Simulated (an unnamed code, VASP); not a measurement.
# What PBE and HSE06 cost for Ga15O24

The system is a supercell of composition Ga15O24 with a charge of −2 per cell. A run at the HSE06 level (39 atoms, 1×1×1 shifted k mesh) took 5.2 min in the unnamed code, on 8 threads of an AMD EPYC 7R43 (Zen 3), building on an earlier run.

Cell: 39 atoms, edges of 5.399, 10.798 and 10.798 Å, angles of 55.9°, 10.32 Å³ per atom. Single points with forces, run with the unnamed code. Settings: a 1×1×1 shifted k mesh; spin-polarised; total moment held. Each one ran with 8 threads of an AMD EPYC 7R43 (Zen 3).

| Method | Basis | Gap (eV) | Largest force (eV/Å) | Net moment (μB) | Wall time | Notes |
| --- | --- | --- | --- | --- | --- | --- |
| PBE | PAW (an earlier set), 550 eV | 0.09 | 0.031 | 1.00 | 12 s |  |
| r²SCAN | PAW (an earlier set), 500 eV | 0.11 | 0.421 | 1.00 | 16 s |  |
| HSE06 | PAW (an earlier set), 420 eV | 0.77 | 1.738 | 1.00 | 5.2 min | started from an earlier run; also populations, field gradients and analysis of states |

No ratio to PBE is drawn for r²SCAN or HSE06, since the runs differ in settings. At one k point in this cell, the results of HSE06 may be off.

Cell: 39 atoms, edges of 5.399, 10.798 and 10.798 Å, angles of 55.9°, 10.32 Å³ per atom. Its atoms' positions may differ from those above. Single points with forces, stress and populations, run with VASP 6.6.1. Settings: plane waves to 520 eV with PAW (Ga_d, O); a 1×1×1 k mesh; spin-polarised; total moment held.

| Method | Largest force (eV/Å) | Net moment (μB) | Hardware | Notes |
| --- | --- | --- | --- | --- |
| PBE | 0.047 | 1.00 | 1 MPI rank, virtual AMD Turin | also fields on a grid |
| PBE0 | 1.186 | 1.00 | 1 × NVIDIA H100 + 4 MPI ranks, AMD EPYC 7R13 (Zen 3) | PRECFOCK = Fast |

The HSE06 run was launched with `dft run input.yaml --threads 8 --pin off --max-ram 18841MiB --backend cpu --events-out ev --progress --plain --runs-dir out`.

Each time is the wall time of a single run on a host shared with other jobs, which makes it rough. The unnamed code was a development build of December 2026, and later builds may differ in speed. With spin, its times can include a search for a lower state. Gaps lie between the cell's highest filled and lowest empty level on the k mesh. The 1×1×1 mesh is coarse, and a denser one would cost more. Results belong to these settings; their convergence is not shown here.
